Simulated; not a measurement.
# What BLYP and CCSD(T) cost for CH7AlFNSi

CH7AlFNSi (SMILES [F][AlH][NH]C[SiH3]) has 12 atoms, and is taken here as neutral and with spin multiplicity 1. A run at the CCSD(T)/def2-TZVPP level (275 basis functions) finished in 81 s, on 4 threads of an Intel Xeon 6975P-C (Granite Rapids). Every run below took under five minutes.

Neighbour distances include: Al–F 1.65 Å, Al–N 1.76 Å, Si–C 1.89 Å, C–N 1.46 Å. Single points, computed with an electronic-structure code. Hardware for each run: 4 threads of an Intel Xeon 6975P-C (Granite Rapids).

| Method | Basis | Energy (hartree) | Correlation energy (hartree) | HOMO–LUMO gap (eV) | Dipole (D) | Wall time | Notes |
| --- | --- | --- | --- | --- | --- | --- | --- |
| BLYP-D4 | def2-TZVPP (275 functions) | −728.99649 | – | 4.55 | – | 1.6 s |  |
| revPBE-D4 | def2-TZVPP (275 functions) | −728.87056 | – | 4.61 | – | 1.8 s |  |
| B97M-V | def2-TZVPP (275 functions) | −728.85490 | – | 5.04 | – | 4.7 s |  |
| r²SCAN-D4 | def2-TZVPP (275 functions) | −728.87979 | – | 5.17 | 1.76 | 3.1 s | also forces |
| HF | x2c-TZVPPall (275 functions) | −728.05116 | – | – | 1.81 | 1.8 s | density fitting; also forces |
| HSE06-D4 | def2-TZVPP (275 functions) | −728.56303 | – | 5.81 | – | 3.2 s |  |
| PBE0-D4 | def2-TZVPP (275 functions) | −728.58604 | – | 6.57 | – | 2.5 s |  |
| r²SCAN0-D4 | def2-TZVPP (275 functions) | −728.84847 | – | 6.96 | – | 4.9 s |  |
| B2PLYP | def2-TZVPP (275 functions) | −728.65947 | – | – | – | 6.0 s | 13 frozen orbitals |
| MP2 | def2-QZVPP (521 functions) | −727.82071 | −0.90964 | – | – | 21 s | 13 frozen orbitals |
| RPA@PBE | def2-TZVPP (275 functions) | −728.22902 | −1.40916 | – | – | 6.0 s | 13 frozen orbitals |
| CCSD(T) | def2-TZVPP (275 functions) | −727.80432 | −0.91953 | – | – | 81 s | 13 frozen orbitals |

At the same numerical settings on the same kind of machine, B2PLYP/def2-TZVPP took about 3.8 times as long as BLYP-D4/def2-TZVPP, RPA@PBE/def2-TZVPP about 3.8 times and CCSD(T)/def2-TZVPP about 50 times. No ratio to BLYP-D4/def2-TZVPP is drawn for r²SCAN-D4/def2-TZVPP or MP2/def2-QZVPP, since the runs differ in settings.

The CCSD(T)/def2-TZVPP run was launched with `dft run in.yaml --threads 4 --pin off --events-out ev --progress --plain --max-ram 10444MiB`.

Each time is the wall time of a single run on a shared host, where other jobs can slow it. The times of the program are those of a development build of December 2026. Unless noted, its times include a search for a lower state from other starts. Results belong to these settings; their convergence is not shown here.
